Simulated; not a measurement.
# In2Al: results and run times by method

The system is a crystal of composition In2Al. A run at the r²SCAN level (9 atoms, 12×12×2 k mesh) needed 31 s, on 1 thread of an Intel Xeon 6975P-C (Granite Rapids).

Cell: 9 atoms, space group P-3m1, edges of 3.256, 3.256 and 23.729 Å, angles of 90°, 90° and 120°, 24.21 Å³ per atom. Single points with forces and stress, computed with an electronic-structure code. Settings: no spin polarisation. Hardware for each run: 1 thread of an Intel Xeon 6975P-C (Granite Rapids).

| Method | Basis | k mesh | Gap (eV) | Pressure (GPa) | Largest force (eV/Å) | Wall time |
| --- | --- | --- | --- | --- | --- | --- |
| PBE | PAW, 420 eV | 6×6×1 | none | −0.2 | 0.110 | 3.0 s |
| r²SCAN | PAW, 500 eV | 12×12×2 | none | −1.9 | 0.055 | 31 s |

No ratio is drawn from the two times, since the runs differ in settings.

The r²SCAN run was launched with `dft run input.yaml --threads 1 --pin off --max-ram 2560MiB --backend cpu --events-out ev --progress --plain --runs-dir out`.

Each time is the wall time of a single run on a shared host, where other jobs can slow it. The program was a development build of December 2026, and later builds may differ in speed. Results belong to these settings; their convergence is not shown here.
